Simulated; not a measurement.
CH9BN2Si at 8 levels of theory: results, times and hardware

CH9BN2Si (SMILES BN(C)[SiH2]N) has 14 atoms, and is taken here as neutral and with spin multiplicity 1. A run at the CCSD(T)/def2-TZVPP level (292 basis functions) took 3.9 min, on 4 threads of an Arm Neoverse V2. Every run below took under five minutes.

Neighbour distances include: Si–N 1.70 to 1.76 Å, C–N 1.46 Å, B–N 1.39 Å, Si–H 1.49 Å. Single points, run with an electronic-structure code. Each run used 4 threads of an Arm Neoverse V2.

Method     Basis                       Energy (hartree)  Correlation energy (hartree)  HOMO–LUMO gap (eV)  Dipole (D)  Wall time  Notes
PBE-D4     def2-TZVPP (292 functions)  −467.13506        –                             5.45                0.52        2.9 s      also forces
r²SCAN-D4  def2-TZVPP (292 functions)  −467.39085        –                             6.09                0.42        5.0 s      also forces
B3LYP-D4   def2-TZVPP (292 functions)  −467.57677        –                             7.32                0.39        5.5 s      also forces
PBE0-D4    def2-TZVPP (292 functions)  −467.18963        –                             7.79                –           3.0 s
ωB97X-V    def2-TZVPP (292 functions)  −467.42724        –                             12.21               –           8.5 s
B2PLYP     def2-TZVPP (292 functions)  −467.24893        –                             –                   –           6.0 s      9 frozen orbitals
MP2        def2-QZVPP (568 functions)  −466.69469        −0.88883                      –                   –           34 s       9 frozen orbitals
CCSD(T)    def2-TZVPP (292 functions)  −466.70586        −0.91826                      –                   –           3.9 min    9 frozen orbitals

At the same numerical settings on the same kind of machine, r²SCAN-D4/def2-TZVPP took about 1.7 times as long as PBE-D4/def2-TZVPP, and B3LYP-D4/def2-TZVPP about 1.9 times. No ratio to PBE-D4/def2-TZVPP is drawn for the other higher levels, since the runs differ in settings.

The CCSD(T)/def2-TZVPP run was launched with:
    dft run in.yaml --threads 4 --pin off --events-out ev --progress --plain --max-ram 10444MiB

Each time is the wall time of a single run on a host shared with other jobs, which makes it rough. The program was a development build of December 2026, and later builds may differ in speed. Unless noted, its times include a search for a lower state from other starts. The results hold for the settings shown, and need not be converged.
